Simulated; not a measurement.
# What PBE and r²SCAN cost for LiNO3

The system is a crystal of composition LiNO3. A relaxation of cell and atoms at the r²SCAN level (10 atoms, 6×6×6 k mesh) finished in 13 s, on 4 threads of an Intel Xeon Platinum 8488C (Sapphire Rapids). Every run below took under a minute.

Starting cell: 10 atoms, space group R-3c, edges of 5.628 Å, angles of 48.9°, 9.28 Å³ per atom. Relaxations of cell and atoms, run with an electronic-structure code. Settings: a 6×6×6 k mesh; no spin polarisation.
- PBE (plane waves to 420 eV with PAW): 33 s on 1 thread of an Arm Neoverse V2; relaxed volume 10.03 Å³/atom, gap 3.09 eV
- r²SCAN (plane waves to 500 eV with PAW; also fields on a grid): 13 s on 4 threads of an Intel Xeon Platinum 8488C (Sapphire Rapids); relaxed volume 9.44 Å³/atom, gap 3.68 eV

No cost ratio is given, since the runs differ in hardware and settings.

The r²SCAN run was launched with `dft run input.yaml --threads 4 --pin off --max-ram 10240MiB --backend cpu --events-out ev --progress --plain --runs-dir out`.

Times are wall-clock times, each measured once on a shared host, where other jobs can slow it. The times of the program are those of a development build of December 2026. Gaps are read on the k mesh, which can miss the band edges. The results hold for the settings shown, and need not be converged.
